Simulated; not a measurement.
# What PBE and r²SCAN cost for ReAl12

The system is a crystal of composition ReAl12. A relaxation of cell and atoms at the r²SCAN level (13 atoms, 6×6×6 k mesh) needed 42 s, on 1 thread of an Arm Neoverse V2. Every run below took under a minute.

Starting cell: 13 atoms, space group Im-3, edges of 6.476 Å, angles of 109.5°, 16.08 Å³ per atom. Relaxations of cell and atoms, computed with an electronic-structure code. Settings: a 6×6×6 k mesh; no spin polarisation. Hardware for each run: 1 thread of an Arm Neoverse V2.

| Method | Basis | Relaxed volume (Å³/atom) | Gap (eV) | Wall time |
| --- | --- | --- | --- | --- |
| PBE | PAW, 420 eV | 16.45 | none | 31 s |
| r²SCAN | PAW, 500 eV | 16.11 | none | 42 s |

No cost ratio is given, since the runs differ in settings.

The r²SCAN run was launched with `dft run input.yaml --threads 1 --pin off --max-ram 2560MiB --backend cpu --events-out ev --progress --plain --runs-dir out`.

Each time is the wall time of a single run on a shared host, where other jobs can slow it. The program was a development build of December 2026, and later builds may differ in speed. Results belong to these settings; their convergence is not shown here.
